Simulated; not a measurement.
# Timings for Al36SiN35: PBE, HSE06 and more

The system is a supercell of composition Al36SiN35 with a charge of −1 per cell. A run at the HSE06 level (72 atoms, 1×1×1 shifted k mesh) needed 36 s, on 8 threads of an Intel Xeon 6975P-C (Granite Rapids), building on an earlier run. Every run below took under a minute.

Cell: 72 atoms, edges of 9.389, 9.389 and 10.035 Å, angles of 90°, 90° and 120°, 10.64 Å³ per atom. Single points with forces, computed with an electronic-structure code. Settings: a 1×1×1 shifted k mesh; no spin polarisation. Hardware for each run: 8 threads of an Intel Xeon 6975P-C (Granite Rapids).

| Method | Basis | Gap (eV) | Largest force (eV/Å) | Wall time | Notes |
| --- | --- | --- | --- | --- | --- |
| PBE | PAW (an earlier set), 420 eV | 3.08 | 0.007 | 3.1 s | started from an earlier run |
| r²SCAN | PAW (an earlier set), 500 eV | 3.56 | 0.088 | 6.5 s |  |
| HSE06 | PAW (an earlier set), 420 eV | 4.11 | 0.098 | 36 s | started from an earlier run; also populations and analysis of states |

No ratio to PBE is drawn for r²SCAN or HSE06, since the runs differ in settings. The gap is 1.03 eV wider with HSE06 than with PBE.

The HSE06 run was launched with `dft run input.yaml --threads 8 --pin off --max-ram 19783MiB --backend cpu --events-out ev --progress --plain --runs-dir out`.

Each time is the wall time of a single run on a host shared with other jobs, which makes it rough. The program was a development build of December 2026, and later builds may differ in speed. Gaps lie between the cell's highest filled and lowest empty level on the k mesh. The 1×1×1 mesh is coarse, and a denser one would cost more. Results belong to these settings; their convergence is not shown here.
